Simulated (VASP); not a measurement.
# Na2GaCl3: results and run times by method

The system is a crystal of composition Na2GaCl3. A run at the r²SCAN level (6 atoms, 8×8×4 k mesh) took 13 min in VASP, with 1 MPI rank on an AMD EPYC (Zen 5).

Cell: 6 atoms, space group P-4m2, edges of 4.016, 4.016 and 10.626 Å, angles of 90°, 28.56 Å³ per atom. Single points with forces, stress and fields on a grid, run with VASP 6.6.1. Settings: an 8×8×4 k mesh; no spin polarisation. Hardware for each run: 1 MPI rank on an AMD EPYC (Zen 5).

| Method | Basis | Gap (eV) | Pressure (GPa) | Largest force (eV/Å) | Wall time |
| --- | --- | --- | --- | --- | --- |
| PBE | PAW (Cl, Ga_d, Na_pv), 500 eV | 2.01 | 0.0 | 0.003 | 2.6 min |
| r²SCAN | PAW (Cl, Ga_d, Na_pv), 550 eV | 2.14 | −0.9 | 0.052 | 13 min |

No cost ratio is given, since the runs differ in settings. The time of r²SCAN includes a first step with PBE, which took 2.8 min.

Each step of the r²SCAN run was launched with `mpirun -np 1 vasp_std > vasp.out`.

Each time is the wall time of a single run on a host shared with other jobs, which makes it rough. Gaps are read on the k mesh, which can miss the band edges. Results belong to these settings; their convergence is not shown here.
